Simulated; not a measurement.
# How long does CCSD(T) take for B2NH2F?

B2NH2F (SMILES BN=BF) has 6 atoms, and is taken here as neutral and with spin multiplicity 1. A run at the CCSD(T)/def2-TZVPP level (152 basis functions) needed 28 s, on 1 thread of an Arm Neoverse V2.

Neighbour distances: B–F 1.29 Å, B–N 1.26 to 1.40 Å, B–H 1.21 Å. Single points, run with an electronic-structure code. Hardware for each run: 1 thread of an Arm Neoverse V2.
- PBE0 (def2-TZVPD, 169 functions; also forces): 4.2 s; energy −205.41541 hartree, HOMO–LUMO gap 6.42 eV, dipole 1.48 D
- CCSD(T) (def2-TZVPP, 152 functions; 4 frozen orbitals): 28 s; energy −205.25503 hartree, correlation energy −0.66876 hartree

No ratio is drawn from the two times, since the runs differ in settings.

Another geometry was used too. Neighbour distances: B–F 1.29 Å, B–N 1.26 to 1.39 Å, B–H 1.17 Å. Single point, computed with an electronic-structure code. Settings: def2-SVP (66 functions); no search from other starts. r²SCAN-D4 took 1.1 s on 1 thread of an Arm Neoverse V2. Result: energy −205.29889 hartree.

The CCSD(T)/def2-TZVPP run was launched with `dft run input.yaml --threads 1 --pin off --max-ram 2610MiB --events-out events.jsonl --progress --plain --runs-dir runs`.

Times are wall-clock times, each measured once on a shared host, where other jobs can slow it. The program was a development build of December 2026, and later builds may differ in speed. Unless noted, its times include a search for a lower state from other starts. Results belong to these settings; their convergence is not shown here.
